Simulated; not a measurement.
# C2H5GaO: results and run times by method

C2H5GaO has 9 atoms, and is taken here with a charge of −1 and with spin multiplicity 2. A run at the PBE0/def2-TZVPD level (213 basis functions) finished in 14 s, on 2 threads of an Arm Neoverse V2. Every run below took under a minute.

Neighbour distances: Ga–O 1.79 Å, C–O 1.39 Å, C–C 1.52 Å, C–H 1.10 to 1.11 Å. Single point, run with an electronic-structure code. Settings: def2-TZVPD (213 functions); unrestricted; no search from other starts. PBE0 took 14 s on 2 threads of an Arm Neoverse V2. Result: energy −2078.93324 hartree.

Another geometry was used too. Neighbour distances: Ga–O 1.64 Å, C–O 1.28 Å, C–C 1.39 Å, C–H 1.01 Å. The geometry need not be a minimum. Single point, computed with an electronic-structure code. Settings: def2-mTZVPP (123 functions); unrestricted. SVWN5 took 6.0 s on 2 threads of an Arm Neoverse V1. Result: energy −2074.97985 hartree.

The PBE0/def2-TZVPD run was launched with `dft run input.yaml --threads 2 --pin off --max-ram 4350MiB --events-out events.jsonl --progress --plain --runs-dir runs`.

Each time is the wall time of a single run on a shared host, where other jobs can slow it. The times of the program are those of a development build of December 2026. Unless noted, its times include a search for a lower state from other starts. Results belong to these settings; their convergence is not shown here.
